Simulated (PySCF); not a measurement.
# How long does PBE0 take for C5H11FO?

C5H11FO (SMILES CCOCCCF) has 18 atoms, and is taken here as neutral and with spin multiplicity 1. An NMR calculation at the PBE0/6-311+G(2d,p) level (255 basis functions) finished in 45 s in PySCF, on 1 thread of an Arm Neoverse V2.

Neighbour distances: C–F 1.38 Å, C–O 1.41 Å, C–C 1.52 to 1.53 Å, C–H 1.09 to 1.10 Å. NMR calculations, computed with PySCF 2.14.0 (with in-house routines). Settings: density fitting. Hardware for each run: 1 thread of an Arm Neoverse V2.
- LC-ωPBE (3-21G, 85 functions; continuum solvent, dimethylsulfoxide): 8.6 s; mean C shielding 166.2 ppm, mean H shielding 30.23 ppm, HOMO–LUMO gap 15.42 eV
- PBE0 (6-311+G(2d,p), 255 functions; continuum solvent, methanol): 45 s; mean C shielding 134.6 ppm, mean H shielding 28.95 ppm, HOMO–LUMO gap 7.93 eV

No ratio is drawn from the two times, since the runs differ in settings.

Times are wall-clock times, each measured once on a shared host, where other jobs can slow it. The results hold for the settings shown, and need not be converged.
